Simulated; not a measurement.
# The cost of calculations on SrCaGe

The system is a crystal of composition SrCaGe. A relaxation of cell and atoms at the r²SCAN level (12 atoms, 3×5×3 k mesh) took 5.5 min, on 2 threads of an Arm Neoverse V1, building on an earlier run. Every run below took under ten minutes.

Starting cell: 12 atoms, space group Pnma, edges of 8.239, 5.019 and 9.314 Å, angles of 90°, 32.10 Å³ per atom. Relaxation of cell and atoms, run with an electronic-structure code. Further output: DOS, Bader charges, populations and fields on a grid. Settings: plane waves to 500 eV with PAW; a 3×5×3 k mesh; no spin polarisation; started from an earlier run. r²SCAN took 5.5 min on 2 threads of an Arm Neoverse V1. Result: relaxed volume 30.52 Å³/atom, gap 0.76 eV.

Starting cell: 12 atoms, space group Pnma, edges of 8.111, 4.961 and 9.124 Å, angles of 90°, 30.59 Å³ per atom. Relaxation of cell and atoms, run with an electronic-structure code. Settings: plane waves to 420 eV with PAW; a 6×8×4 k mesh; no spin polarisation. PBE took 4.5 min on 1 thread of an Intel Xeon Platinum 8488C (Sapphire Rapids). Result: relaxed volume 31.03 Å³/atom, gap 0.47 eV.

The r²SCAN run was launched with `dft run input.yaml --threads 2 --pin off --max-ram 3584MiB --backend cpu --events-out ev --progress --plain --runs-dir out`.

Times are wall-clock times, each measured once on a shared host, where other jobs can slow it. The program was a development build of December 2026, and later builds may differ in speed. Gaps are read on the k mesh, which can miss the band edges. The results hold for the settings shown, and need not be converged.
